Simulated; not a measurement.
Timings for ScBr3: PBE and r²SCAN

The system is a crystal of composition ScBr3. A run at the r²SCAN level (8 atoms, 6×6×6 k mesh) needed 28 s, on 1 thread of an Intel Xeon 6975P-C (Granite Rapids), building on an earlier run. Every run below took under a minute.

Cell: 8 atoms, space group R-3c, edges of 7.233 Å, angles of 56°, 30.37 Å³ per atom. Single points, computed with an electronic-structure code. Settings: a 6×6×6 k mesh; no spin polarisation; started from an earlier run. Each run used 1 thread of an Intel Xeon 6975P-C (Granite Rapids).

Method  Basis        Gap (eV)  Wall time  Notes
PBE     PAW, 420 eV  2.40      23 s       also bands on a path
r²SCAN  PAW, 500 eV  2.77      28 s       also analysis of states

No ratio is drawn from the two times, since the runs differ in settings.

Starting cell: 8 atoms, space group R-3c, edges of 7.080 Å, angles of 55.4°, 28.05 Å³ per atom. Relaxation of cell and atoms, run with an electronic-structure code. Further output: fields on a grid. Settings: plane waves to 500 eV with PAW; a 4×4×4 k mesh; no spin polarisation. r²SCAN+rVV10 took 37 s on 4 threads of an Arm Neoverse V1. Result: relaxed volume 28.25 Å³/atom, gap 2.76 eV.

The r²SCAN run was launched with:
    dft run input.yaml --threads 1 --pin off --max-ram 2560MiB --backend cpu --events-out ev --progress --plain --runs-dir out

Times are wall-clock times, each measured once on a host shared with other jobs, which makes it rough. The times of the program are those of a development build of December 2026. Gaps are read on the k mesh, which can miss the band edges. The results hold for the settings shown, and need not be converged.
